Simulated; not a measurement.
# Hg3Se2Cl2 at 3 levels of theory: results, times and hardware

The system is a crystal of composition Hg3Se2Cl2. A run at the HSE06 level (14 atoms, 4×4×4 k mesh) finished in 11 min, on 4 threads of an Intel Xeon 6975P-C (Granite Rapids).

Cell: 14 atoms, space group I2_13, edges of 7.949 Å, angles of 109.5°, 27.62 Å³ per atom. Single points with forces, stress, DOS, Bader charges, populations and fields on a grid, run with an electronic-structure code. Settings: no spin polarisation. Each run used 4 threads of an Intel Xeon 6975P-C (Granite Rapids).

| Method | Basis | k mesh | Gap (eV) | Pressure (GPa) | Largest force (eV/Å) | Wall time | Notes |
| --- | --- | --- | --- | --- | --- | --- | --- |
| r²SCAN | PAW (an earlier set), 500 eV | 6×6×6 | 2.27 | 0.0 | 0.004 | 1.8 min | also bands on a path |
| HSE06 | PAW (an earlier set), 420 eV | 4×4×4 | 2.91 | 0.3 | 0.187 | 11 min | also bands on a path |
| PBE0 | PAW (an earlier set), 420 eV | 4×4×4 | 3.58 | 0.2 | 0.191 | 3.7 min |  |

No ratio to r²SCAN is drawn for HSE06 or PBE0, since the runs differ in settings.

Starting cell: 14 atoms, space group I2_13, edges of 7.846 Å, angles of 109.5°, 26.56 Å³ per atom. Relaxation of cell and atoms, computed with an electronic-structure code. Settings: plane waves to 500 eV with PAW (an earlier set); a 4×4×4 k mesh; no spin polarisation. r²SCAN took 56 s on 4 threads of an Intel Xeon 6975P-C (Granite Rapids). Result: relaxed volume 27.62 Å³/atom, gap 2.27 eV.

The HSE06 run was launched with `dft run input.yaml --threads 4 --pin off --max-ram 10240MiB --backend cpu --events-out ev --progress --plain --runs-dir out`.

Each time is the wall time of a single run on a host shared with other jobs, which makes it rough. The times of the program are those of a development build of December 2026. Gaps are read on the k mesh, which can miss the band edges. Results belong to these settings; their convergence is not shown here.
